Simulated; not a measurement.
C10H21AgS at 2 levels of theory: results, times and hardware

C10H21AgS (SMILES CCCCCCCCCC[S][Ag]) has 33 atoms, and is taken here as neutral and with spin multiplicity 3, which need not be its ground state. A run at the PBE0-D4/def2-SVP level (294 basis functions) finished in 32 s, on 4 threads of an Arm Neoverse V2.

Neighbour distances: Ag–S 2.34 Å, C–S 1.84 Å, C–C 1.53 to 1.54 Å, C–H 1.11 to 1.12 Å. Single points, run with an electronic-structure code. Settings: def2-SVP (294 functions); unrestricted; no search from other starts; core potential. Hardware for each run: 4 threads of an Arm Neoverse V2.

Method   Energy (hartree)  Wall time  Notes
PBE-D4   −937.71234        14 s       started from an earlier run
PBE0-D4  −937.80530        32 s

No cost ratio is given, since the runs differ in settings.

The PBE0-D4 run was launched with:
    dft run in.yaml --threads 4 --pin off --events-out ev --progress --plain --max-ram 6963MiB

Each time is the wall time of a single run on a host shared with other jobs, which makes it rough. The program was a development build of December 2026, and later builds may differ in speed. The results hold for the settings shown, and need not be converged.
